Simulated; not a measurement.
C2H6O2Sn: results and run times by method

C2H6O2Sn has 11 atoms, and is taken here with a charge of +1 and with spin multiplicity 2. A run at the revPBE0/def2-mTZVPP level (152 basis functions) finished in 5.5 s, on 4 threads of an Arm Neoverse V2.

Neighbour distances include: Sn–O 2.05 Å, C–O 1.22 to 1.31 Å, C–C 1.50 Å, Sn–H 1.70 to 1.71 Å. Single point with forces, computed with an electronic-structure code. Settings: def2-mTZVPP (152 functions); unrestricted; core potential. revPBE0 took 5.5 s on 4 threads of an Arm Neoverse V2. Result: energy −444.23133 hartree.

Another geometry was used too. Neighbour distances include: Sn–O 2.08 Å, C–O 1.22 to 1.31 Å, C–C 1.50 Å, Sn–H 1.70 to 1.72 Å. Single point, run with an electronic-structure code. Settings: def2-SVP (112 functions); unrestricted; core potential. ωB97 took 15 s on 4 threads of an Arm Neoverse V1. Result: energy −444.03008 hartree.

The revPBE0/def2-mTZVPP run was launched with:
    dft run in.yaml --threads 4 --pin off --events-out ev --progress --plain --max-ram 10444MiB

Each time is the wall time of a single run on a shared host, where other jobs can slow it. The program was a development build of December 2026, and later builds may differ in speed. Unless noted, its times include a search for a lower state from other starts. Results belong to these settings; their convergence is not shown here.
